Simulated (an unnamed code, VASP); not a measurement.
# Timings for AlP: PBE, HSE06 and more

The system is a crystal of composition AlP. A run at the HSE06 level (4 atoms, 6×6×2 k mesh) finished in 14 s in the unnamed code, on 4 threads of an Arm Neoverse N1.

Cell: 4 atoms, space group P6_3/mmc, edges of 4.049, 4.049 and 5.530 Å, angles of 90°, 90° and 120°, 19.63 Å³ per atom. Single points with forces and stress, run with the unnamed code. Settings: no spin polarisation.
- PBE (plane waves to 420 eV with PAW; 12×12×6 mesh; also bands on a path): 2.5 s on 2 threads of an Arm Neoverse V2; no gap, pressure 1.5 GPa
- r²SCAN (plane waves to 500 eV with PAW; 6×6×4 mesh): 2.5 s on 2 threads of an Arm Neoverse V2; gap 0.03 eV, pressure 0.0 GPa
- HSE06 (plane waves to 420 eV with PAW; 6×6×2 mesh; also fields on a grid): 14 s on 4 threads of an Arm Neoverse N1; gap 0.30 eV, pressure 0.1 GPa

No ratio to PBE is drawn for r²SCAN or HSE06, since the runs differ in hardware or settings.

Starting cell: 4 atoms, space group P6_3/mmc, edges of 4.086, 4.086 and 5.502 Å, angles of 90°, 90° and 120°, 19.89 Å³ per atom. Relaxations of cell and atoms, run with VASP 6.6.1. Settings: plane waves to 600 eV with PAW (Al, P); a 6×6×4 k mesh; no spin polarisation.
- LDA: relaxed volume 19.08 Å³/atom, no gap
- r²SCAN: relaxed volume 19.56 Å³/atom, gap 0.03 eV

No cost ratio is given, since the runs differ in hardware and settings. The cell relaxes to 19.56 Å³ per atom with r²SCAN, against 19.08 with LDA.

The HSE06 run was launched with `dft run input.yaml --threads 4 --pin off --max-ram 3686MiB --backend cpu --events-out ev --progress --plain --runs-dir out`.

Times are wall-clock times, each measured once on a host shared with other jobs, which makes it rough. The times of the unnamed code are those of a development build of December 2026. Gaps are read on the k mesh, which can miss the band edges. The results hold for the settings shown, and need not be converged.
